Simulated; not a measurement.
# BrCl: results and run times by method

BrCl has 2 atoms, and is taken here with a charge of +1 and with spin multiplicity 6, which need not be its ground state. A run at the CCSD(T)/def2-QZVPP level (159 basis functions) needed 12 min, on 1 thread of an Arm Neoverse V2.

Neighbour distances: Br–Cl 2.45 Å. Single points, computed with an electronic-structure code. Settings: def2-QZVPP (159 functions). Each one ran with 1 thread of an Arm Neoverse V2.

| Method | Energy (hartree) | Correlation energy (hartree) | Wall time | Notes |
| --- | --- | --- | --- | --- |
| BLYP | −3033.54527 | – | 26 s | unrestricted |
| PBE | −3032.94045 | – | 56 s | unrestricted |
| B97M-V | −3032.90113 | – | 87 s | unrestricted |
| r²SCAN | −3033.44970 | – | 82 s | unrestricted |
| HF | −3031.10936 | – | 96 s | unrestricted |
| B3LYP | −3033.53669 | – | 26 s | unrestricted |
| PBE0 | −3033.04409 | – | 42 s | unrestricted |
| ωB97M-V | −3033.30773 | – | 58 s | unrestricted |
| B2PLYP | −3032.94511 | – | 21 s | 19 frozen orbitals; unrestricted |
| CCSD(T) | −3031.46878 | −0.37006 | 12 min | 19 frozen orbitals; restricted open-shell |

No ratio to PBE is drawn for the higher levels, because of different settings or searches for a lower state.

The CCSD(T) run was launched with `dft run in.yaml --threads 1 --pin off --events-out ev --progress --plain --max-ram 2393MiB`.

Each time is the wall time of a single run on a shared host, where other jobs can slow it. The program was a development build of December 2026, and later builds may differ in speed. Unless noted, its times include a search for a lower state from other starts. The results hold for the settings shown, and need not be converged.
